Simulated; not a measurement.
The cost of calculations on C2H4SSe

C2H4SSe (SMILES C[Se]C=S) has 8 atoms, and is taken here as neutral and with spin multiplicity 1. A run at the CCSD(T)/def2-TZVPP level (208 basis functions) took 83 s, on 4 threads of an Arm Neoverse V1. Every run below took under five minutes.

Neighbour distances: C–Se 1.86 to 1.94 Å, C–S 1.61 Å, C–H 1.09 Å. Single points, run with an electronic-structure code. Each one ran with 4 threads of an Arm Neoverse V1.

Method        Basis                       Energy (hartree)  Correlation energy (hartree)  HOMO–LUMO gap (eV)  Dipole (D)  Wall time  Notes
LDA           def2-TZVPP (208 functions)  −2872.85769       –                             2.26                –           1.1 s
BLYP-D4       def2-TZVPP (208 functions)  −2878.40117       –                             2.31                –           1.6 s
B97M-V        def2-TZVPP (208 functions)  −2877.84791       –                             2.73                –           6.5 s
r²SCAN-D4     def2-TZVPP (208 functions)  −2878.30118       –                             2.61                3.85        3.8 s      also forces
CAM-B3LYP-D4  def2-TZVPP (208 functions)  −2878.47252       –                             6.72                –           2.9 s
HSE06-D4      def2-TZVPP (208 functions)  −2877.86089       –                             3.54                –           2.7 s
PBE0-D4       def2-TZVPP (208 functions)  −2877.86987       –                             4.32                –           2.5 s
B2PLYP        def2-TZVPP (208 functions)  −2877.80678       –                             –                   –           4.4 s      16 frozen orbitals
MP2           def2-QZVPP (393 functions)  −2876.63400       −1.12322                      –                   –           17 s       16 frozen orbitals
RPA@PBE       def2-TZVPP (208 functions)  −2876.65313       −1.26079                      –                   –           3.6 s      16 frozen orbitals
CCSD(T)       def2-TZVPP (208 functions)  −2876.30324       −0.85471                      –                   –           83 s       16 frozen orbitals

At the same numerical settings on the same kind of machine, B2PLYP/def2-TZVPP took about 4.2 times as long as LDA/def2-TZVPP, RPA@PBE/def2-TZVPP about 3.4 times and CCSD(T)/def2-TZVPP about 79 times. No ratio to LDA/def2-TZVPP is drawn for r²SCAN-D4/def2-TZVPP or MP2/def2-QZVPP, since the runs differ in settings.

The CCSD(T)/def2-TZVPP run was launched with:
    dft run in.yaml --threads 4 --pin off --events-out ev --progress --plain --max-ram 10444MiB

Each time is the wall time of a single run on a shared host, where other jobs can slow it. The program was a development build of December 2026, and later builds may differ in speed. Unless noted, its times include a search for a lower state from other starts. The results hold for the settings shown, and need not be converged.
